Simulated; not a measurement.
# What PBE and PBE0 cost for In2P

In2P has 3 atoms, and is taken here with a charge of +1 and with spin multiplicity 3, which need not be its ground state. A run at the PBE0-D4/def2-TZVP level (137 basis functions) took 13 s, on 4 threads of an Arm Neoverse V1.

Neighbour distances: In–P 2.57 Å. Single points, computed with an electronic-structure code. Settings: def2-TZVP (137 functions); unrestricted; no search from other starts; core potential. Each one ran with 4 threads of an Arm Neoverse V1.

| Method | Energy (hartree) | Wall time | Notes |
| --- | --- | --- | --- |
| PBE-D4 | −721.26428 | 8.0 s | started from an earlier run |
| r²SCAN-D4 | −721.51455 | 11 s | started from an earlier run |
| PBE0-D4 | −721.27885 | 13 s |  |

No ratio to PBE-D4 is drawn for r²SCAN-D4 or PBE0-D4, because of different settings or a start from an earlier run.

The PBE0-D4 run was launched with `dft run in.yaml --threads 4 --pin off --events-out ev --progress --plain --max-ram 3916MiB`.

Each time is the wall time of a single run on a shared host, where other jobs can slow it. The program was a development build of December 2026, and later builds may differ in speed. Results belong to these settings; their convergence is not shown here.
